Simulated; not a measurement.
# C2H6S2W: results and run times by method

C2H6S2W (SMILES [CH3][W]([CH3])(=[S])=[S]) has 11 atoms, and is taken here as neutral and with spin multiplicity 1. A run at the CCSD(T)/def2-TZVPP level (286 basis functions) took 9.4 min, on 4 threads of an Arm Neoverse V1.

Neighbour distances: W–S 2.12 Å, W–C 2.09 Å, C–H 1.09 to 1.10 Å. Single points, run with an electronic-structure code. Settings: core potential. Each one ran with 4 threads of an Arm Neoverse V1.

| Method | Basis | Energy (hartree) | Correlation energy (hartree) | HOMO–LUMO gap (eV) | Dipole (D) | Wall time | Notes |
| --- | --- | --- | --- | --- | --- | --- | --- |
| BLYP-D4 | def2-TZVPP (286 functions) | −943.44577 | – | 2.42 | – | 4.1 s |  |
| revPBE-D4 | def2-TZVPP (286 functions) | −943.41862 | – | 2.49 | – | 4.1 s |  |
| B97M-V | def2-TZVPP (286 functions) | −943.27791 | – | 2.85 | – | 19 s |  |
| r²SCAN-D4 | def2-TZVPP (286 functions) | −943.42020 | – | 2.78 | 3.18 | 11 s | also forces |
| CAM-B3LYP-D4 | def2-TZVPP (286 functions) | −943.38721 | – | 6.51 | – | 7.0 s |  |
| HSE06-D4 | def2-TZVPP (286 functions) | −943.07219 | – | 3.52 | – | 6.5 s |  |
| PBE0-D4 | def2-TZVPP (286 functions) | −943.09246 | – | 4.28 | – | 6.5 s |  |
| B2PLYP | def2-TZVPP (286 functions) | −943.03347 | – | – | – | 12 s | 12 frozen orbitals |
| MP2 | def2-QZVPP (515 functions) | −942.17254 | −1.34285 | – | – | 43 s | 12 frozen orbitals |
| RPA@PBE | def2-TZVPP (286 functions) | −942.59383 | −1.86711 | – | – | 11 s | 12 frozen orbitals |
| CCSD(T) | def2-TZVPP (286 functions) | −942.09570 | −1.29340 | – | – | 9.4 min | 12 frozen orbitals |

At the same numerical settings on the same kind of machine, B2PLYP/def2-TZVPP took about 3.0 times as long as BLYP-D4/def2-TZVPP, RPA@PBE/def2-TZVPP about 2.7 times and CCSD(T)/def2-TZVPP about 140 times. No ratio to BLYP-D4/def2-TZVPP is drawn for r²SCAN-D4/def2-TZVPP or MP2/def2-QZVPP, since the runs differ in settings.

The CCSD(T)/def2-TZVPP run was launched with `dft run in.yaml --threads 4 --pin off --events-out ev --progress --plain --max-ram 11315MiB`.

Times are wall-clock times, each measured once on a shared host, where other jobs can slow it. The program was a development build of December 2026, and later builds may differ in speed. Unless noted, its times include a search for a lower state from other starts. The results hold for the settings shown, and need not be converged.
